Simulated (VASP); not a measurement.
# PtTe2: results and run times by method

The system is a crystal of composition PtTe2. A run at the r²SCAN level (3 atoms, 10×10×6 k mesh) took 2.0 min in VASP, with 8 MPI ranks on an Intel Xeon Platinum 8375C (Ice Lake). Every run below took under five minutes.

Starting cell: 6 atoms, space group Pnnm, edges of 5.610, 6.723 and 4.197 Å, angles of 90°, 26.38 Å³ per atom. Relaxation of cell and atoms, computed with VASP 6.6.1. Settings: plane waves to 520 eV with PAW (Pt, Te); a 6×6×8 k mesh; no spin polarisation. PBE took 2.8 min with 8 MPI ranks on an Intel Xeon Platinum 8375C (Ice Lake). Result: relaxed volume 26.40 Å³/atom, no gap.

Another cell: 3 atoms, space group P-3m1, edges of 4.087, 4.087 and 5.368 Å, angles of 90°, 90° and 120°, 25.89 Å³ per atom. Single point with forces and stress, run with VASP 6.6.1. Settings: plane waves to 520 eV with PAW (Pt, Te); a 10×10×6 k mesh; no spin polarisation. r²SCAN took 2.0 min with 8 MPI ranks on an Intel Xeon Platinum 8375C (Ice Lake). Result: no gap, pressure −1.5 GPa, largest force 0.162 eV/Å.

The r²SCAN run was launched with `mpirun -np 8 vasp_std > vasp.out`.

Times are wall-clock times, each measured once on a host shared with other jobs, which makes it rough. The results hold for the settings shown, and need not be converged.
